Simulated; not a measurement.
# How long does r²SCAN take for CH4LiSi?

CH4LiSi (SMILES [LiH]1[CH2][SiH]1) has 7 atoms, and is taken here as neutral and with spin multiplicity 2. A run at the r²SCAN-D4/def2-SVP level (61 basis functions) took 3.9 s, on 1 thread of an Arm Neoverse V1.

Neighbour distances include: Si–C 1.79 Å, Li–Si 2.59 Å, Li–C 2.30 Å, Si–H 1.48 Å. Single points, run with an electronic-structure code. Settings: unrestricted. Each one ran with 1 thread of an Arm Neoverse V1.
- r²SCAN-D4 (def2-SVP, 61 functions; no search from other starts): 3.9 s; energy −337.17924 hartree
- HF (STO-3G, 23 functions): 0.14 s; energy −332.53711 hartree

No ratio is drawn from the two times, since the runs differ in settings. ⟨S²⟩ of the unrestricted determinant reaches 1.03, against 0.75 for a pure spin state.

The r²SCAN-D4/def2-SVP run was launched with `dft run input.yaml --threads 1 --pin off --max-ram 2610MiB --events-out events.jsonl --progress --plain --runs-dir runs`.

Each time is the wall time of a single run on a shared host, where other jobs can slow it. The program was a development build of December 2026, and later builds may differ in speed. Unless noted, its times include a search for a lower state from other starts. The results hold for the settings shown, and need not be converged.
